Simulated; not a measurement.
# C2H3F2O: results and run times by method

C2H3F2O (SMILES [OH2+]C(F)=CF) has 8 atoms, and is taken here with a charge of +1 and with spin multiplicity 1. A run at the r²SCAN-D4/def2-SVP level (85 basis functions) took 4.5 s, on 1 thread of an AMD EPYC (Zen 3). Every run below took under ten seconds.

Neighbour distances include: C–F 1.30 to 1.32 Å, C–O 1.44 Å, C–C 1.33 Å, O–H 0.99 Å. Single points, run with an electronic-structure code. Each one ran with 1 thread of an AMD EPYC (Zen 3).
- r²SCAN-D4 (def2-SVP, 85 functions; no search from other starts): 4.5 s; energy −352.10056 hartree
- HF (STO-3G, 28 functions): 0.56 s; energy −346.18203 hartree

No cost ratio is given, since the runs differ in settings.

The r²SCAN-D4/def2-SVP run was launched with `dft run input.yaml --threads 1 --pin off --max-ram 2610MiB --events-out events.jsonl --progress --plain --runs-dir runs`.

Times are wall-clock times, each measured once on a shared host, where other jobs can slow it. The program was a development build of December 2026, and later builds may differ in speed. Unless noted, its times include a search for a lower state from other starts. The results hold for the settings shown, and need not be converged.
